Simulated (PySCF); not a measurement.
# C4H11NSi: results and run times by method

C4H11NSi (SMILES CNC1CC[SiH2]1) has 17 atoms, and is taken here as neutral and with spin multiplicity 1. An NMR calculation at the B3LYP/pcSseg-1 level (164 basis functions) took 46 s in PySCF, on 1 thread of an Intel Xeon at 2.5 GHz.

Neighbour distances include: Si–C 1.89 to 1.92 Å, C–N 1.44 to 1.45 Å, C–C 1.55 Å, Si–H 1.50 Å. NMR calculations, run with PySCF 2.14.0 (with in-house routines). Settings: pcSseg-1 (164 functions); density fitting. Hardware for each run: 1 thread of an Intel Xeon at 2.5 GHz.

| Method | Mean C shielding (ppm) | Mean H shielding (ppm) | HOMO–LUMO gap (eV) | Wall time | Notes |
| --- | --- | --- | --- | --- | --- |
| B3LYP | 144.2 | 29.03 | 6.47 | 46 s |  |
| PBE0 | 151.5 | 28.83 | 6.91 | 45 s | continuum solvent, dimethylsulfoxide |

No ratio is drawn from the two times, since the runs differ in settings.

Each time is the wall time of a single run on a shared host, where other jobs can slow it. Results belong to these settings; their convergence is not shown here.
